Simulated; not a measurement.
# C2H2Ga: results and run times by method

C2H2Ga (SMILES [CH-]=[CH][Ga]) has 5 atoms, and is taken here with a charge of −1 and with spin multiplicity 3, which need not be its ground state. A run at the CCSD(T)/def2-TZVPPD level (162 basis functions) needed 3.0 min, on 2 threads of an Arm Neoverse V1.

Neighbour distances: Ga–C 2.02 Å, C–C 1.32 Å, C–H 1.09 to 1.11 Å. Single points, run with an electronic-structure code. Settings: unrestricted. Each run used 2 threads of an Arm Neoverse V1.

| Method | Basis | Energy (hartree) | Wall time | Notes |
| --- | --- | --- | --- | --- |
| r²SCAN-D4 | def2-SVPD (94 functions) | −2001.80379 | 3.6 s | no search from other starts |
| HF | STO-3G (30 functions) | −1976.75908 | 1.7 s |  |

No ratio is drawn from the two times, since the runs differ in settings. ⟨S²⟩ of the unrestricted determinant reaches 3.38, against 2.00 for a pure spin state.

Another geometry was used too. Neighbour distances: Ga–C 2.12 Å, C–C 1.32 Å, C–H 1.10 to 1.11 Å. Single point, run with an electronic-structure code. Settings: def2-TZVPPD (162 functions); unrestricted. CCSD(T) (11 frozen orbitals) took 3.0 min on 2 threads of an Arm Neoverse V1. Result: energy −2000.62085 hartree, correlation energy −0.55269 hartree.

⟨S²⟩ of the unrestricted determinant reaches 2.23, against 2.00 for a pure spin state.

The CCSD(T)/def2-TZVPPD run was launched with `dft run input.yaml --threads 2 --pin off --max-ram 4350MiB --events-out events.jsonl --progress --plain --runs-dir runs`.

Each time is the wall time of a single run on a shared host, where other jobs can slow it. The program was a development build of December 2026, and later builds may differ in speed. Unless noted, its times include a search for a lower state from other starts. The results hold for the settings shown, and need not be converged.
